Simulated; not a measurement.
# Timings for CH4LiNaSi: HF and r²SCAN

CH4LiNaSi has 8 atoms, and is taken here as neutral and with spin multiplicity 1. A run at the r²SCAN-D4/def2-SVP level (76 basis functions) finished in 2.5 s, on 1 thread of an Arm Neoverse V2.

Neighbour distances include: Si–C 1.76 Å, Li–Si 2.60 Å, Na–Li 2.58 Å, Na–H 1.68 to 2.05 Å. Single points, computed with an electronic-structure code. Each one ran with 1 thread of an Arm Neoverse V2.
- r²SCAN-D4 (def2-SVP, 76 functions; no search from other starts): 2.5 s; energy −499.40893 hartree
- HF (STO-3G, 32 functions): 0.14 s; energy −492.37783 hartree

No ratio is drawn from the two times, since the runs differ in settings.

The r²SCAN-D4/def2-SVP run was launched with `dft run input.yaml --threads 1 --pin off --max-ram 2610MiB --events-out events.jsonl --progress --plain --runs-dir runs`.

Each time is the wall time of a single run on a host shared with other jobs, which makes it rough. The times of the program are those of a development build of December 2026. Unless noted, its times include a search for a lower state from other starts. Results belong to these settings; their convergence is not shown here.
